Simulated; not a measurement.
# How long does HSE06 take for Sn25Se50?

The system is a slab of composition Sn25Se50. A run at the HSE06 level (75 atoms, 1×1×1 k mesh) needed 4.5 min, on one NVIDIA GB300 GPU and 8 threads of an Arm Neoverse V2. Every run below took under five minutes.

Cell: 75 atoms, edges of 19.007, 19.007 and 18.000 Å, angles of 90°, 90° and 120°. Single points with forces, populations and analysis of states, computed with an electronic-structure code. Settings: a 1×1×1 k mesh; no spin polarisation. Each run used one NVIDIA GB300 GPU and 8 threads of an Arm Neoverse V2.

| Method | Basis | Gap (eV) | Largest force (eV/Å) | Wall time | Notes |
| --- | --- | --- | --- | --- | --- |
| PBEsol | PAW, 420 eV | 0.98 | 0.023 | 11 s | also stress |
| r²SCAN | PAW, 500 eV | 1.33 | 0.047 | 20 s |  |
| HSE06 | PAW, 420 eV | 1.71 | 0.198 | 4.5 min |  |

No ratio to PBEsol is drawn for r²SCAN or HSE06, since the runs differ in settings. The gap is 0.73 eV wider with HSE06 than with PBEsol.

The HSE06 run was launched with `dft run in.yaml --threads 8 --pin off --max-ram 118750MiB --runs-dir r --events-out ev --progress --plain --backend cuda --devices 0,`.

Times are wall-clock times, each measured once on a shared host, where other jobs can slow it. Other jobs may have used the GPU too. The times of the program are those of a development build of December 2026. Gaps lie between the cell's highest filled and lowest empty level on the k mesh. Results belong to these settings; their convergence is not shown here.
